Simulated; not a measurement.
# What HF and r²SCAN cost for C3H7NOSi2

C3H7NOSi2 (SMILES C#CN([SiH3])[SiH2]C=O) has 14 atoms, and is taken here as neutral and with spin multiplicity 1. A run at the r²SCAN-D4/def2-SVP level (141 basis functions) finished in 2.3 s, on 2 threads of an Intel Xeon Platinum 8375C (Ice Lake).

Neighbour distances include: Si–N 1.74 to 1.76 Å, Si–C 1.92 Å, C–O 1.20 Å, C–N 1.35 Å. Single points, computed with an electronic-structure code. Hardware for each run: 2 threads of an Intel Xeon Platinum 8375C (Ice Lake).

| Method | Basis | Energy (hartree) | HOMO–LUMO gap (eV) | Wall time | Notes |
| --- | --- | --- | --- | --- | --- |
| r²SCAN-D4 | def2-SVP (141 functions) | −826.85143 | 3.11 | 2.3 s | no search from other starts |
| HF | STO-3G (50 functions) | −815.00273 | – | 0.36 s |  |

No cost ratio is given, since the runs differ in settings.

The r²SCAN-D4/def2-SVP run was launched with `dft run input.yaml --threads 2 --pin off --max-ram 5220MiB --events-out events.jsonl --progress --plain --runs-dir runs`.

Each time is the wall time of a single run on a host shared with other jobs, which makes it rough. The times of the program are those of a development build of December 2026. Unless noted, its times include a search for a lower state from other starts. Results belong to these settings; their convergence is not shown here.
